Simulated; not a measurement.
SnBrCl at 8 levels of theory: results, times and hardware

SnBrCl has 3 atoms, and is taken here with a charge of +1 and with spin multiplicity 2. A run at the CCSD(T)/def2-TZVPP level (140 basis functions) needed 47 s, on 4 threads of an Arm Neoverse V1.

Neighbour distances: Sn–Br 2.52 Å, Sn–Cl 2.36 Å. Single points, run with an electronic-structure code. Settings: unrestricted; core potential. Each run used 4 threads of an Arm Neoverse V1.

Method     Basis                       Energy (hartree)  Correlation energy (hartree)  Wall time  Notes
PBE-D4     def2-TZVPP (140 functions)  −3247.86848       –                             11 s
r²SCAN-D4  def2-TZVPP (140 functions)  −3248.46736       –                             27 s
B3LYP-D4   def2-TZVPP (140 functions)  −3248.55297       –                             9.0 s
PBE0-D4    def2-TZVPP (140 functions)  −3247.98969       –                             6.0 s
ωB97M-V    def2-TZVPP (140 functions)  −3248.21232       –                             18 s
B2PLYP     def2-TZVPP (140 functions)  −3247.70881       –                             12 s       18 frozen orbitals
MP2        def2-QZVPP (241 functions)  −3246.40419       −1.27414                      60 s       18 frozen orbitals
CCSD(T)    def2-TZVPP (140 functions)  −3245.83873       −0.77341                      47 s       18 frozen orbitals

No ratio to PBE-D4/def2-TZVPP is drawn for the higher levels, because of different settings or searches for a lower state.

The CCSD(T)/def2-TZVPP run was launched with:
    dft run in.yaml --threads 4 --pin off --events-out ev --progress --plain --max-ram 10444MiB

Times are wall-clock times, each measured once on a shared host, where other jobs can slow it. The program was a development build of December 2026, and later builds may differ in speed. Unless noted, its times include a search for a lower state from other starts. Results belong to these settings; their convergence is not shown here.
